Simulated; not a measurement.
# LiAl: results and run times by method

LiAl has 2 atoms, and is taken here as neutral and with spin multiplicity 5, which need not be its ground state. A run at the CCSDT(Q)/aug-cc-pVTZ level (96 basis functions) took 50 s, on 1 thread of an Intel Xeon at 2.8 GHz. Every run below took under a minute.

Neighbour distances: Li–Al 2.64 Å. Single points, run with an electronic-structure code. Each one ran with 1 thread of an Intel Xeon at 2.8 GHz.

| Method | Basis | Energy (hartree) | Correlation energy (hartree) | Dipole (D) | Wall time | Notes |
| --- | --- | --- | --- | --- | --- | --- |
| PBE | aug-cc-pVTZ (96 functions) | −249.60592 | – | – | 2.3 s | unrestricted |
| r²SCAN | aug-cc-pVTZ (96 functions) | −249.74912 | – | 5.47 | 4.0 s | unrestricted; also forces |
| HF | aug-cc-pVTZ (96 functions) | −249.25722 | – | – | 0.51 s | unrestricted |
| B3LYP | aug-cc-pVTZ (96 functions) | −249.78052 | – | – | 2.5 s | unrestricted |
| HSE06 | aug-cc-pVTZ (96 functions) | −249.63039 | – | – | 2.4 s | unrestricted |
| r²SCAN0 | aug-cc-pVTZ (96 functions) | −249.74305 | – | – | 3.6 s | unrestricted |
| B2PLYP | aug-cc-pVTZ (96 functions) | −249.62506 | – | – | 3.0 s | 6 frozen orbitals; unrestricted |
| RPA@PBE | aug-cc-pVTZ (96 functions) | −249.34068 | −0.09237 | – | 2.6 s | 6 frozen orbitals; unrestricted |
| SC-NEVPT2(4,7) | def2-SVPD (36 functions) | −249.18228 | – | – | 0.84 s | frozen core; restricted open-shell |
| CCSD(T) | aug-cc-pVTZ (96 functions) | −249.28701 | −0.02978 | – | 20 s | 6 frozen orbitals; unrestricted; also forces |
| CCSDT(Q) | aug-cc-pVTZ (96 functions) | −249.28737 | −0.03014 | – | 50 s | 6 frozen orbitals; unrestricted |

No ratio to PBE/aug-cc-pVTZ is drawn for the higher levels, because of different settings or searches for a lower state. CCSDT(Q)/aug-cc-pVTZ lies 0.36 millihartree below CCSD(T)/aug-cc-pVTZ.

The CCSDT(Q)/aug-cc-pVTZ run was launched with `dft run in.yaml --threads 1 --pin off --events-out ev --progress --plain --max-ram 2393MiB`.

Each time is the wall time of a single run on a host shared with other jobs, which makes it rough. The program was a development build of December 2026, and later builds may differ in speed. Unless noted, its times include a search for a lower state from other starts. The results hold for the settings shown, and need not be converged.
